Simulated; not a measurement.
Timings for WMo2Se6: PBE and r²SCAN

The system is a crystal of composition WMo2Se6. A run at the r²SCAN level (9 atoms, 9×9×1 k mesh) needed 2.7 min, on 2 threads of an Intel Xeon at 2.5 GHz (Skylake/Cascade Lake).

Starting cell: 9 atoms, space group P-6m2, edges of 3.320, 3.320 and 24.447 Å, angles of 90°, 90° and 120°, 25.93 Å³ per atom. Relaxation of cell and atoms, run with an electronic-structure code. Settings: plane waves to 420 eV with PAW; a 12×12×2 k mesh; no spin polarisation. PBE took 2.0 min on 4 threads of an Arm Neoverse V1. Result: relaxed volume 25.93 Å³/atom, gap 1.22 eV.

Another cell: 9 atoms, space group P-6m2, edges of 3.323, 3.323 and 30.716 Å, angles of 90°, 90° and 120°, 32.64 Å³ per atom. Single point with forces, stress, Bader charges and fields on a grid, computed with an electronic-structure code. Settings: plane waves to 500 eV with PAW; a 9×9×1 k mesh; no spin polarisation. r²SCAN took 2.7 min on 2 threads of an Intel Xeon at 2.5 GHz (Skylake/Cascade Lake). Result: gap 1.32 eV, pressure −1.5 GPa, largest force 0.431 eV/Å.

The r²SCAN run was launched with:
    dft run input.yaml --threads 2 --pin off --max-ram 4096MiB --backend cpu --events-out ev --progress --plain --runs-dir out

Each time is the wall time of a single run on a host shared with other jobs, which makes it rough. The program was a development build of December 2026, and later builds may differ in speed. Gaps are read on the k mesh, which can miss the band edges. Results belong to these settings; their convergence is not shown here.
